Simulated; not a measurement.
# BSi2H6OF3: results and run times by method

BSi2H6OF3 (SMILES F[BH2-][O+]([SiH3])[SiH](F)F) has 13 atoms, and is taken here as neutral and with spin multiplicity 1. A run at the r²SCAN-D4/def2-SVP level (136 basis functions) finished in 3.6 s, on 2 threads of an Arm Neoverse V1. Every run below took under ten seconds.

Neighbour distances include: Si–F 1.58 to 1.60 Å, Si–O 1.65 to 1.68 Å, B–F 1.39 Å, B–O 1.67 Å. Single points, computed with an electronic-structure code. Hardware for each run: 2 threads of an Arm Neoverse V1.

| Method | Basis | Energy (hartree) | HOMO–LUMO gap (eV) | Wall time | Notes |
| --- | --- | --- | --- | --- | --- |
| r²SCAN-D4 | def2-SVP (136 functions) | −981.69629 | 6.11 | 3.6 s | no search from other starts |
| HF | STO-3G (49 functions) | −967.20846 | – | 0.30 s |  |

No cost ratio is given, since the runs differ in settings.

The r²SCAN-D4/def2-SVP run was launched with `dft run input.yaml --threads 2 --pin off --max-ram 6090MiB --events-out events.jsonl --progress --plain --runs-dir runs`.

Times are wall-clock times, each measured once on a shared host, where other jobs can slow it. The times of the program are those of a development build of December 2026. Unless noted, its times include a search for a lower state from other starts. The results hold for the settings shown, and need not be converged.
